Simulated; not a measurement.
# Timings for Al2HCl: PBE, CCSDT(Q) and more

Al2HCl has 4 atoms, and is taken here with a charge of +1 and with spin multiplicity 2. A run at the CCSDT(Q)/cc-pVDZ level (59 basis functions) finished in 1.7 min, on 1 thread of an Intel Xeon Platinum 8259CL (Cascade Lake).

Neighbour distances: Al–Cl 2.13 Å, Al–Al 2.66 Å, Al–H 1.82 Å. Single points, run with an electronic-structure code. Settings: cc-pVDZ (59 functions). Hardware for each run: 1 thread of an Intel Xeon Platinum 8259CL (Cascade Lake).

| Method | Energy (hartree) | Correlation energy (hartree) | Wall time | Notes |
| --- | --- | --- | --- | --- |
| BLYP | −945.38694 | – | 8.5 s | unrestricted |
| PBE | −944.91822 | – | 8.5 s | unrestricted |
| r²SCAN | −945.29151 | – | 9.0 s | unrestricted |
| HF | −943.67735 | – | 3.2 s | unrestricted |
| B3LYP | −945.43488 | – | 7.0 s | unrestricted |
| PBE0 | −944.99990 | – | 5.5 s | unrestricted |
| ωB97M-V | −945.32838 | – | 21 s | unrestricted |
| B2PLYP | −944.99566 | – | 12 s | 15 frozen orbitals; unrestricted |
| MP2 | −943.89333 | −0.22178 | 7.5 s | 15 frozen orbitals; restricted open-shell; also forces |
| RPA@PBE | −944.06629 | −0.41774 | 12 s | 15 frozen orbitals; unrestricted |
| CCSD(T) | −943.93840 | −0.26105 | 19 s | 15 frozen orbitals; unrestricted |
| CCSDT(Q) | −943.94041 | −0.26306 | 1.7 min | 15 frozen orbitals; unrestricted |

No ratio to PBE is drawn for the higher levels, because of different settings or searches for a lower state. ⟨S²⟩ of the unrestricted determinant reaches 0.91, against 0.75 for a pure spin state. CCSDT(Q) lies 2.01 millihartree below CCSD(T). The T1 diagnostic reaches 0.051, so coupled cluster is less dependable here than usual.

The CCSDT(Q) run was launched with `dft run in.yaml --threads 1 --pin off --events-out ev --progress --plain --max-ram 2393MiB`.

Times are wall-clock times, each measured once on a host shared with other jobs, which makes it rough. The program was a development build of December 2026, and later builds may differ in speed. Unless noted, its times include a search for a lower state from other starts. Results belong to these settings; their convergence is not shown here.
